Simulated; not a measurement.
W2Cl3 at 2 levels of theory: results, times and hardware

The system is a crystal of composition W2Cl3. A run at the r²SCAN level (5 atoms, 12×12×4 k mesh) took 23 s, on 1 thread of an Intel Xeon at 2.7 GHz. Every run below took under five minutes.

Cell: 5 atoms, space group P-3m1, edges of 3.141, 3.141 and 11.734 Å, angles of 90°, 90° and 120°, 20.05 Å³ per atom. Single points with forces and stress, run with an electronic-structure code. Settings: a 12×12×4 k mesh; no spin polarisation. Hardware for each run: 1 thread of an Intel Xeon at 2.7 GHz.

Method  Basis        Gap (eV)  Pressure (GPa)  Largest force (eV/Å)  Wall time  Notes
PBE     PAW, 420 eV  none      0.0             0.003                 1.8 min    also bands on a path, DOS, Bader charges, populations and fields on a grid
r²SCAN  PAW, 500 eV  none      −2.1            0.213                 23 s

No ratio is drawn from the two times, since the runs differ in settings.

The r²SCAN run was launched with:
    dft run input.yaml --threads 1 --pin off --max-ram 2560MiB --backend cpu --events-out ev --progress --plain --runs-dir out

Times are wall-clock times, each measured once on a host shared with other jobs, which makes it rough. The times of the program are those of a development build of December 2026. The results hold for the settings shown, and need not be converged.
